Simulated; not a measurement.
# What PBE and CCSD(T) cost for CH4MgS

CH4MgS has 7 atoms, and is taken here with a charge of +1 and with spin multiplicity 2. A run at the CCSD(T)/def2-QZVPP level (310 basis functions) needed 46 s, on one NVIDIA H100 GPU and 2 threads of an AMD EPYC 7R13 (Zen 3). Every run below took under a minute.

Neighbour distances: Mg–S 2.29 Å, C–S 1.83 Å, Mg–H 1.70 Å, C–H 1.09 Å. Single points, run with an electronic-structure code. Settings: unrestricted.

| Method | Basis | Energy (hartree) | Correlation energy (hartree) | Wall time | Hardware | Notes |
| --- | --- | --- | --- | --- | --- | --- |
| PBE-D4 | def2-TZVPP (161 functions) | −638.15602 | – | 6.0 s | 2 threads, AMD EPYC 7R13 (Zen 3) |  |
| r²SCAN-D4 | def2-TZVPP (161 functions) | −638.42712 | – | 12 s | 2 threads, AMD EPYC 7R13 (Zen 3) |  |
| B3LYP-D4 | def2-TZVPP (161 functions) | −638.55663 | – | 11 s | 2 threads, AMD EPYC 7R13 (Zen 3) |  |
| PBE0-D4 | def2-TZVPP (161 functions) | −638.21268 | – | 9.0 s | 2 threads, AMD EPYC 7R13 (Zen 3) |  |
| ωB97M-V | def2-TZVPP (161 functions) | −638.44012 | – | 22 s | 2 threads, AMD EPYC 7R13 (Zen 3) |  |
| B2PLYP | def2-TZVPP (161 functions) | −638.27292 | – | 11 s | 2 threads, AMD EPYC 7R13 (Zen 3) | 7 frozen orbitals |
| CCSD(T) | def2-TZVPP (161 functions) | −637.68268 | −0.57999 | 15 s | 1 × NVIDIA H100 + 2 threads, AMD EPYC 7R13 (Zen 3) | 7 frozen orbitals |
| CCSD(T) | def2-QZVPP (310 functions) | −637.76979 | −0.64469 | 46 s | 1 × NVIDIA H100 + 2 threads, AMD EPYC 7R13 (Zen 3) | 7 frozen orbitals |

No ratio to PBE-D4/def2-TZVPP is drawn for the higher levels, because of different hardware or settings or searches for a lower state.

The CCSD(T)/def2-QZVPP run was launched with `dft run in.yaml --threads 2 --pin off --events-out ev --progress --plain --max-ram 32768MiB --backend cuda --devices 0, --max-vram 18GiB`.

Times are wall-clock times, each measured once on a shared host, where other jobs can slow it. Other jobs may have used the GPU too. The times of the program are those of a development build of December 2026. Unless noted, its times include a search for a lower state from other starts. The results hold for the settings shown, and need not be converged.
